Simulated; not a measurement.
# How long does CCSD(T) take for Cu2Te?

Cu2Te has 3 atoms, and is taken here with a charge of −1 and with spin multiplicity 2. A run at the CCSD(T)/def2-SVPD level (103 basis functions) needed 21 s, on 2 threads of an Arm Neoverse V1, building on an earlier run. Every run below took under a minute.

Neighbour distances: Cu–Te 2.49 Å, Cu–Cu 2.42 Å. Single points, run with an electronic-structure code. Settings: unrestricted; no search from other starts. Each run used 2 threads of an Arm Neoverse V1.

| Method | Basis | Energy (hartree) | Correlation energy (hartree) | Wall time | Notes |
| --- | --- | --- | --- | --- | --- |
| PBE-D4 | def2-TZVPD (155 functions) | −3548.71646 | – | 7.0 s | core potential; started from an earlier run; also forces |
| B97M-V | def2-TZVPD (155 functions) | −3548.50243 | – | 24 s | core potential; started from an earlier run |
| r²SCAN-D4 | def2-TZVPD (155 functions) | −3549.27554 | – | 14 s | core potential; started from an earlier run |
| HF | STO-3G (63 functions) | −9788.20210 | – | 11 s |  |
| BHLYP-D4 | def2-TZVPD (155 functions) | −3549.00672 | – | 14 s | core potential; started from an earlier run |
| PBE0-D4 | def2-TZVPD (155 functions) | −3548.71531 | – | 13 s | core potential; started from an earlier run |
| ωB97X-V | def2-TZVPD (155 functions) | −3548.83373 | – | 29 s | core potential; started from an earlier run |
| B2PLYP | def2-TZVPD (155 functions) | −3548.40920 | – | 17 s | 22 frozen orbitals; core potential; started from an earlier run |
| MP2 | def2-TZVPD (155 functions) | −3546.29228 | −1.33429 | 7.5 s | 22 frozen orbitals; core potential; started from an earlier run |
| RPA@PBE | def2-TZVPD (155 functions) | −3546.50489 | −1.66919 | 12 s | 22 frozen orbitals; core potential; started from an earlier run |
| CCSD(T) | def2-SVPD (103 functions) | −3545.22944 | −0.73278 | 21 s | 22 frozen orbitals; core potential; started from an earlier run |

No ratio to PBE-D4/def2-TZVPD is drawn for the higher levels, since the runs differ in settings. The highest filled level lies above zero in at least one run, where the extra charge is then held only by the finite basis. ⟨S²⟩ of the unrestricted determinant reaches 3.73, against 0.75 for a pure spin state.

The CCSD(T)/def2-SVPD run was launched with `dft run in.yaml --threads 2 --pin off --events-out ev --progress --plain --max-ram 4352MiB`.

Times are wall-clock times, each measured once on a shared host, where other jobs can slow it. The program was a development build of December 2026, and later builds may differ in speed. The results hold for the settings shown, and need not be converged.
